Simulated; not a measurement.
# What HF and r²SCAN cost for CHClGe2

CHClGe2 has 5 atoms, and is taken here as neutral and with spin multiplicity 1. A run at the r²SCAN-D4/def2-SVP level (101 basis functions) needed 0.86 s, on 2 threads of an Intel Xeon 6975P-C (Granite Rapids). Every run below took under ten seconds.

Neighbour distances: Ge–C 1.79 to 1.80 Å, Cl–H 1.28 Å. No bond of normal length joins CGe2 and HCl, which come within 2.93 Å. Single points, computed with an electronic-structure code. Hardware for each run: 2 threads of an Intel Xeon 6975P-C (Granite Rapids).

| Method | Basis | Energy (hartree) | HOMO–LUMO gap (eV) | Wall time | Notes |
| --- | --- | --- | --- | --- | --- |
| r²SCAN-D4 | def2-SVP (101 functions) | −4652.06814 | 2.69 | 0.86 s | no search from other starts |
| HF | STO-3G (51 functions) | −4595.86578 | – | 0.20 s |  |

No cost ratio is given, since the runs differ in settings.

The r²SCAN-D4/def2-SVP run was launched with `dft run input.yaml --threads 2 --pin off --max-ram 4350MiB --events-out events.jsonl --progress --plain --runs-dir runs`.

Each time is the wall time of a single run on a host shared with other jobs, which makes it rough. The times of the program are those of a development build of December 2026. Unless noted, its times include a search for a lower state from other starts. Results belong to these settings; their convergence is not shown here.
